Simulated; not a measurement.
# AuAg3: results and run times by method

AuAg3 has 4 atoms, and is taken here with a charge of −1 and with spin multiplicity 2. A run at the PBE0-D4/def2-TZVPD level (163 basis functions) took 8.0 s, on 4 threads of an Arm Neoverse V1, building on an earlier run. Every run below took under a minute.

Neighbour distances: Au–Ag 2.76 Å, Ag–Ag 2.68 to 2.76 Å. Single points, computed with an electronic-structure code. Settings: def2-TZVPD (163 functions); unrestricted; no search from other starts; core potential; started from an earlier run. Hardware for each run: 4 threads of an Arm Neoverse V1.

| Method | Energy (hartree) | Wall time |
| --- | --- | --- |
| PBE-D4 | −576.96357 | 4.0 s |
| r²SCAN-D4 | −577.07785 | 11 s |
| PBE0-D4 | −576.84016 | 8.0 s |

No ratio to PBE-D4 is drawn for r²SCAN-D4 or PBE0-D4, because of a start from an earlier run. The highest filled level lies above zero in at least one run, where the extra charge is then held only by the finite basis.

The PBE0-D4 run was launched with `dft run in.yaml --threads 4 --pin off --events-out ev --progress --plain --max-ram 3916MiB`.

Times are wall-clock times, each measured once on a shared host, where other jobs can slow it. The program was a development build of December 2026, and later builds may differ in speed. Results belong to these settings; their convergence is not shown here.
